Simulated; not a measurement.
# What PBE and r²SCAN cost for MgMn2Si4O12

The system is a periodic cell of composition MgMn2Si4O12. A run at the r²SCAN level (19 atoms, 4×4×4 k mesh) took 12 min, on 2 threads of an Intel Xeon at 2.5 GHz (Skylake/Cascade Lake).

Cell: 19 atoms, edges of 5.446, 6.464 and 6.467 Å, angles of 83.5°, 76.5° and 76.4°, 11.30 Å³ per atom. Single points with forces, stress, populations and field gradients, computed with an electronic-structure code. Settings: a 4×4×4 k mesh; spin-polarised. Each run used 2 threads of an Intel Xeon at 2.5 GHz (Skylake/Cascade Lake).
- PBE+U (plane waves to 420 eV with PAW; U = 3.9 eV on Mn; also fields on a grid): 6.2 min; gap 1.10 eV, pressure −0.4 GPa, largest force 0.153 eV/Å
- r²SCAN (plane waves to 500 eV with PAW): 12 min; gap 0.76 eV, pressure −7.2 GPa, largest force 0.416 eV/Å

No ratio is drawn from the two times, since the runs differ in settings.

The r²SCAN run was launched with `dft run input.yaml --threads 2 --pin off --max-ram 5120MiB --backend cpu --events-out ev --progress --plain --runs-dir out`.

Times are wall-clock times, each measured once on a host shared with other jobs, which makes it rough. The times of the program are those of a development build of December 2026. With spin, its times can include a search for a lower state. Gaps are read on the k mesh, which can miss the band edges. Some runs may not have reached the lowest state. Results belong to these settings; their convergence is not shown here.
